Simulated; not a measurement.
# The cost of calculations on C3H8AlF2N

C3H8AlF2N (SMILES CC(C)[NH][Al]([F])[F]) has 15 atoms, and is taken here as neutral and with spin multiplicity 1. A run at the CCSD(T)/def2-TZVPP level (340 basis functions) finished in 8.5 s, on one NVIDIA H100 GPU and 2 threads of an AMD EPYC 7R13 (Zen 3). Every run below took under a minute.

Neighbour distances include: Al–F 1.64 Å, Al–N 1.75 Å, C–N 1.46 Å, C–C 1.52 Å. Single points, run with an electronic-structure code. Hardware for each run: one NVIDIA H100 GPU and 2 threads of an AMD EPYC 7R13 (Zen 3).

| Method | Basis | Energy (hartree) | Correlation energy (hartree) | HOMO–LUMO gap (eV) | Dipole (D) | Wall time | Notes |
| --- | --- | --- | --- | --- | --- | --- | --- |
| PBE-D4 | def2-TZVPP (340 functions) | −615.81479 | – | 4.52 | 2.76 | 2.9 s | also forces |
| r²SCAN-D4 | def2-TZVPP (340 functions) | −616.16162 | – | 5.24 | 2.77 | 3.7 s | also forces |
| B3LYP-D4 | def2-TZVPP (340 functions) | −616.41910 | – | 6.17 | 2.78 | 4.4 s | also forces |
| PBE0-D4 | def2-TZVPP (340 functions) | −615.86165 | – | 6.72 | – | 2.7 s |  |
| ωB97X-V | def2-TZVPP (340 functions) | −616.21274 | – | 11.08 | – | 3.8 s |  |
| B2PLYP | def2-TZVPP (340 functions) | −615.99821 | – | – | – | 3.7 s | 11 frozen orbitals |
| MP2 | def2-QZVPP (652 functions) | −615.31862 | −1.41687 | – | – | 6.0 s | 11 frozen orbitals |
| CCSD(T) | def2-TZVPP (340 functions) | −615.27517 | −1.39924 | – | – | 8.5 s | 11 frozen orbitals |

No ratio to PBE-D4/def2-TZVPP is drawn for the higher levels, because of different settings or a GPU on a shared host.

Neighbour distances include: Al–F 1.64 Å, Al–N 1.75 Å, C–N 1.46 Å, C–C 1.52 Å. Single points, run with an electronic-structure code. Settings: def2-TZVPP (340 functions). Hardware for each run: 4 threads of an Arm Neoverse V1.

| Method | Energy (hartree) | Correlation energy (hartree) | HOMO–LUMO gap (eV) | Wall time | Notes |
| --- | --- | --- | --- | --- | --- |
| LDA | −612.47675 | – | 4.38 | 2.5 s |  |
| RPA@PBE | −615.87692 | −2.07525 | – | 13 s | 11 frozen orbitals |

At the same numerical settings on the same kind of machine, RPA@PBE took about 5.3 times as long as LDA.

The CCSD(T)/def2-TZVPP run was launched with `dft run in.yaml --threads 2 --pin off --events-out ev --progress --plain --max-ram 22528MiB --backend cuda --devices 0, --max-vram 18GiB`.

Times are wall-clock times, each measured once on a host shared with other jobs, which makes it rough. Other jobs may have used the GPU too. The times of the program are those of a development build of December 2026. Unless noted, its times include a search for a lower state from other starts. The results hold for the settings shown, and need not be converged.
